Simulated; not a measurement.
# How long does HSE06 take for GaAlN2?

The system is a periodic cell of composition GaAlN2. A run at the HSE06 level (16 atoms, 4×4×4 k mesh) took 3.7 min, on 8 threads of an Arm Neoverse V1. Every run below took under five minutes.

Starting cell: 16 atoms, space group P1, edges of 5.985, 5.985 and 6.334 Å, angles of 105.3°, 105.3° and 116.1°, 11.03 Å³ per atom. Relaxations of cell and atoms, run with an electronic-structure code. Settings: a 4×4×4 k mesh; no spin polarisation.
- PBEsol (plane waves to 420 eV with PAW): 55 s on 4 threads of an Intel Xeon Platinum 8259CL (Cascade Lake); relaxed volume 10.91 Å³/atom, gap 2.93 eV
- r²SCAN (plane waves to 500 eV with PAW): 51 s on 4 threads of an Intel Xeon Platinum 8488C (Sapphire Rapids); relaxed volume 10.89 Å³/atom, gap 3.52 eV

No cost ratio is given, since the runs differ in hardware and settings.

Another cell: 16 atoms, space group P1, edges of 5.988, 5.988 and 6.293 Å, angles of 105.3°, 105.2° and 116.6°, 10.92 Å³ per atom. Single points with forces, stress and bands on a path, run with an electronic-structure code. Settings: plane waves to 420 eV with PAW; no spin polarisation.
- PBEsol (6×6×4 mesh; also fields on a grid): 42 s on 4 threads of an Intel Xeon Platinum 8259CL (Cascade Lake); gap 2.93 eV, pressure 0.0 GPa, largest force 0.000 eV/Å
- HSE06 (4×4×4 mesh): 3.7 min on 8 threads of an Arm Neoverse V1; gap 4.30 eV, pressure −0.9 GPa, largest force 0.070 eV/Å

No cost ratio is given, since the runs differ in hardware and settings.

The HSE06 run was launched with `dft run input.yaml --threads 8 --pin off --max-ram 20480MiB --backend cpu --events-out ev --progress --plain --runs-dir out`.

Each time is the wall time of a single run on a shared host, where other jobs can slow it. The times of the program are those of a development build of December 2026. Gaps are read on the k mesh, which can miss the band edges. Results belong to these settings; their convergence is not shown here.
